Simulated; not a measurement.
# AlGeH4F: results and run times by method

AlGeH4F (SMILES [F][GeH+][AlH3-]) has 7 atoms, and is taken here as neutral and with spin multiplicity 1. A run at the r²SCAN-D4/def2-SVP level (84 basis functions) finished in 1.1 s, on 1 thread of an Intel Xeon 6975P-C (Granite Rapids). Every run below took under ten seconds.

Neighbour distances: Al–Ge 2.74 Å, Ge–F 1.79 Å, Ge–H 1.66 Å, Al–H 1.57 Å. Single points, computed with an electronic-structure code. Each run used 1 thread of an Intel Xeon 6975P-C (Granite Rapids).

| Method | Basis | Energy (hartree) | HOMO–LUMO gap (eV) | Wall time | Notes |
| --- | --- | --- | --- | --- | --- |
| r²SCAN-D4 | def2-SVP (84 functions) | −2421.15045 | 2.99 | 1.1 s | no search from other starts |
| HF | STO-3G (36 functions) | −2391.04423 | – | 0.16 s |  |

No cost ratio is given, since the runs differ in settings.

The r²SCAN-D4/def2-SVP run was launched with `dft run input.yaml --threads 1 --pin off --max-ram 2610MiB --events-out events.jsonl --progress --plain --runs-dir runs`.

Times are wall-clock times, each measured once on a shared host, where other jobs can slow it. The program was a development build of December 2026, and later builds may differ in speed. Unless noted, its times include a search for a lower state from other starts. The results hold for the settings shown, and need not be converged.
